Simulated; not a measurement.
# The cost of calculations on C4H7FS

C4H7FS (SMILES CC(=S)CCF) has 13 atoms, and is taken here as neutral and with spin multiplicity 1. A run at the r²SCAN-D4/def2-SVP level (123 basis functions) took 2.1 s, on 2 threads of an Arm Neoverse V2.

Neighbour distances: C–S 1.62 Å, C–F 1.37 Å, C–C 1.48 to 1.53 Å, C–H 1.09 Å. Single points, computed with an electronic-structure code. Each one ran with 2 threads of an Arm Neoverse V2.

| Method | Basis | Energy (hartree) | Wall time | Notes |
| --- | --- | --- | --- | --- |
| r²SCAN-D4 | def2-SVP (123 functions) | −654.16942 | 2.1 s | no search from other starts |
| HF | STO-3G (41 functions) | −644.86524 | 0.18 s |  |

No ratio is drawn from the two times, since the runs differ in settings.

The r²SCAN-D4/def2-SVP run was launched with `dft run input.yaml --threads 2 --pin off --max-ram 4350MiB --events-out events.jsonl --progress --plain --runs-dir runs`.

Each time is the wall time of a single run on a shared host, where other jobs can slow it. The program was a development build of December 2026, and later builds may differ in speed. Unless noted, its times include a search for a lower state from other starts. Results belong to these settings; their convergence is not shown here.
